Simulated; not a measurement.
GeN2H at 11 levels of theory: results, times and hardware

GeN2H has 4 atoms, and is taken here with a charge of +1 and with spin multiplicity 5, which need not be its ground state. A run at the CCSDT(Q)/cc-pVDZ level (60 basis functions) took 88 s, on 1 thread of an Arm Neoverse V1.

Neighbour distances: Ge–N 1.79 Å, Ge–H 1.53 Å. Single points, computed with an electronic-structure code. Settings: cc-pVDZ (60 functions); unrestricted. Hardware for each run: 1 thread of an Arm Neoverse V1.

Method    Energy (hartree)  Correlation energy (hartree)  Wall time  Notes
PBE       −2186.04271       –                             5.5 s
r²SCAN    −2186.42082       –                             12 s
HF        −2184.36161       –                             2.7 s
HSE06     −2186.09751       –                             3.9 s
PBE0      −2186.10176       –                             3.2 s
ωB97M-V   −2186.33752       –                             13 s
B2PLYP    −2185.96965       –                             3.5 s      16 frozen orbitals
RPA@PBE   −2184.81807       −0.51615                      7.0 s      16 frozen orbitals
BCCD      −2184.66165       −0.30004                      7.0 s      16 frozen orbitals
CCSD(T)   −2184.67057       −0.30895                      7.0 s      16 frozen orbitals
CCSDT(Q)  −2184.67323       −0.31160                      88 s       16 frozen orbitals

No ratio to PBE is drawn for the higher levels, because of searches for a lower state. CCSDT(Q) lies 2.66 millihartree below CCSD(T).

The CCSDT(Q) run was launched with:
    dft run in.yaml --threads 1 --pin off --events-out ev --progress --plain --max-ram 2393MiB

Each time is the wall time of a single run on a shared host, where other jobs can slow it. The program was a development build of December 2026, and later builds may differ in speed. Unless noted, its times include a search for a lower state from other starts. The results hold for the settings shown, and need not be converged.
